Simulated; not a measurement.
# C6H7BSe: results and run times by method

C6H7BSe (SMILES Bc1c[se]cc1C=C) has 15 atoms, and is taken here as neutral and with spin multiplicity 1. A run at the CCSD(T)/def2-SVP level (165 basis functions) needed 2.7 min, on 2 threads of an Arm Neoverse V2. Every run below took under five minutes.

Neighbour distances include: C–Se 1.85 to 1.87 Å, C–C 1.34 to 1.47 Å, B–C 1.53 Å, C–H 1.09 Å. Single points, run with an electronic-structure code. Each run used 2 threads of an Arm Neoverse V2.

| Method | Basis | Energy (hartree) | Correlation energy (hartree) | Wall time | Notes |
| --- | --- | --- | --- | --- | --- |
| MP2 | def2-TZVPP (363 functions) | −2657.16962 | −1.32780 | 36 s | 16 frozen orbitals |
| CCSD(T) | def2-SVP (165 functions) | −2656.46788 | −1.20440 | 2.7 min | 16 frozen orbitals |

No cost ratio is given, since the runs differ in settings.

Another geometry was used too. Neighbour distances include: C–Se 1.84 to 1.85 Å, C–C 1.33 to 1.45 Å, B–C 1.53 Å, C–H 1.08 Å. Single point, run with an electronic-structure code. Settings: def2-SVP (165 functions); no search from other starts. r²SCAN-D4 took 5.7 s on 2 threads of an Arm Neoverse V2. Result: energy −2658.55401 hartree, HOMO–LUMO gap 3.19 eV.

The CCSD(T)/def2-SVP run was launched with `dft run input.yaml --threads 2 --pin off --max-ram 5220MiB --events-out events.jsonl --progress --plain --runs-dir runs`.

Times are wall-clock times, each measured once on a shared host, where other jobs can slow it. The program was a development build of December 2026, and later builds may differ in speed. Unless noted, its times include a search for a lower state from other starts. Results belong to these settings; their convergence is not shown here.
